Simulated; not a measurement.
# What LDA and CCSD(T) cost for C3H8SSi

C3H8SSi (SMILES C=CS[SiH2]C) has 13 atoms, and is taken here as neutral and with spin multiplicity 1. A run at the CCSD(T)/def2-TZVPP level (289 basis functions) took 3.7 min, on 4 threads of an Arm Neoverse V2. Every run below took under five minutes.

Neighbour distances include: Si–S 2.14 Å, C–S 1.76 Å, Si–C 1.86 Å, C–C 1.33 Å. Single points, computed with an electronic-structure code. Hardware for each run: 4 threads of an Arm Neoverse V2.

| Method | Basis | Energy (hartree) | Correlation energy (hartree) | HOMO–LUMO gap (eV) | Dipole (D) | Wall time | Notes |
| --- | --- | --- | --- | --- | --- | --- | --- |
| LDA | def2-TZVPP (289 functions) | −803.22153 | – | 4.23 | – | 1.5 s |  |
| BLYP-D4 | def2-TZVPP (289 functions) | −806.84100 | – | 4.31 | – | 2.3 s |  |
| B97M-V | def2-TZVPP (289 functions) | −806.72225 | – | 4.85 | – | 10 s |  |
| r²SCAN-D4 | def2-TZVPP (289 functions) | −806.76597 | – | 4.74 | 1.05 | 5.5 s | also forces |
| HSE06-D4 | def2-TZVPP (289 functions) | −806.46837 | – | 5.57 | – | 3.8 s |  |
| PBE0-D4 | def2-TZVPP (289 functions) | −806.49048 | – | 6.35 | – | 3.6 s |  |
| r²SCANh-D4 | def2-TZVPP (289 functions) | −806.75811 | – | 5.49 | – | 6.0 s |  |
| B2PLYP | def2-TZVPP (289 functions) | −806.52878 | – | – | – | 6.5 s | 13 frozen orbitals |
| MP2 | def2-QZVPP (551 functions) | −805.68961 | −0.86171 | – | – | 30 s | 13 frozen orbitals |
| RPA@PBE | def2-TZVPP (289 functions) | −806.13117 | −1.38828 | – | – | 6.0 s | 13 frozen orbitals |
| CCSD(T) | def2-TZVPP (289 functions) | −805.70636 | −0.90415 | – | – | 3.7 min | 13 frozen orbitals |

With matching settings and hardware, B2PLYP/def2-TZVPP took about 4.3 times as long as LDA/def2-TZVPP, RPA@PBE/def2-TZVPP about 4.0 times and CCSD(T)/def2-TZVPP about 150 times. No ratio to LDA/def2-TZVPP is drawn for r²SCAN-D4/def2-TZVPP or MP2/def2-QZVPP, since the runs differ in settings.

The CCSD(T)/def2-TZVPP run was launched with `dft run in.yaml --threads 4 --pin off --events-out ev --progress --plain --max-ram 10444MiB`.

Times are wall-clock times, each measured once on a host shared with other jobs, which makes it rough. The program was a development build of December 2026, and later builds may differ in speed. Unless noted, its times include a search for a lower state from other starts. The results hold for the settings shown, and need not be converged.
